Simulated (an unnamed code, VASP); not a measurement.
# In8Ga8As8P8 at 3 levels of theory: results, times and hardware

The system is an interface cell of composition In8Ga8As8P8. A run at the HSE06 level (32 atoms, 4×4×1 k mesh) needed 2.6 min in the unnamed code, on one NVIDIA H100 GPU and 4 threads of an AMD EPYC 7R13 (Zen 3).

Cell: 32 atoms, edges of 4.002, 4.002 and 47.044 Å, angles of 90°. Single points with forces, populations and analysis of states, run with the unnamed code. Settings: a 4×4×1 k mesh; no spin polarisation. Each one ran with one NVIDIA H100 GPU and 4 threads of an AMD EPYC 7R13 (Zen 3).

| Method | Basis | Gap (eV) | Largest force (eV/Å) | Wall time |
| --- | --- | --- | --- | --- |
| r²SCAN | PAW, 500 eV | 0.93 | 0.055 | 16 s |
| HSE06 | PAW, 420 eV | 1.31 | 0.027 | 2.6 min |

No ratio is drawn from the two times, since the runs differ in settings.

Another structure of this composition: 32 atoms, edges of 4.138, 5.852 and 33.190 Å, angles of 90°. Single point with forces, stress and fields on a grid, run with VASP 6.6.1. Settings: plane waves to 400 eV with PAW (As, Ga_d, In_d, P); an 8×6×1 k mesh; no spin polarisation. PBE result: gap 0.22 eV, largest force 0.015 eV/Å.

The HSE06 run was launched with `dft run in.yaml --threads 4 --pin off --max-ram 61750MiB --runs-dir r --events-out ev --progress --plain --backend cuda --devices 0, --max-vram 37GiB`.

Times are wall-clock times, each measured once on a host shared with other jobs, which makes it rough. Other jobs may have used the GPU too. The times of the unnamed code are those of a development build of December 2026. Gaps lie between the cell's highest filled and lowest empty level on the k mesh. The results hold for the settings shown, and need not be converged.
